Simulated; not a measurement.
# Timings for CH3BFMg: r²SCAN, CCSD(T) and more

CH3BFMg has 7 atoms, and is taken here with a charge of +1 and with spin multiplicity 1. A run at the CCSD(T)/def2-TZVP level (143 basis functions) finished in 99 s, on 1 thread of an AMD EPYC (Zen 3). Every run below took under five minutes.

Neighbour distances include: Mg–F 2.16 Å, Mg–C 2.11 Å, Mg–B 2.58 Å, B–F 1.41 Å. Single points, computed with an electronic-structure code. Each one ran with 1 thread of an AMD EPYC (Zen 3).
- PBE0 (def2-TZVPD, 176 functions; also forces): 14 s; energy −364.24097 hartree, HOMO–LUMO gap 4.32 eV
- CCSD(T) (def2-TZVP, 143 functions; 4 frozen orbitals): 99 s; energy −363.95688 hartree, correlation energy −0.74338 hartree

No ratio is drawn from the two times, since the runs differ in settings.

Another geometry was used too. Neighbour distances include: Mg–F 2.14 Å, Mg–C 2.10 Å, Mg–B 2.57 Å, B–F 1.35 Å. Single point, computed with an electronic-structure code. Settings: def2-SVP (75 functions); no search from other starts. r²SCAN-D4 took 4.5 s on 1 thread of an AMD EPYC (Zen 3). Result: energy −364.14868 hartree.

The CCSD(T)/def2-TZVP run was launched with `dft run input.yaml --threads 1 --pin off --max-ram 2610MiB --events-out events.jsonl --progress --plain --runs-dir runs`.

Times are wall-clock times, each measured once on a host shared with other jobs, which makes it rough. The times of the program are those of a development build of December 2026. Unless noted, its times include a search for a lower state from other starts. The results hold for the settings shown, and need not be converged.
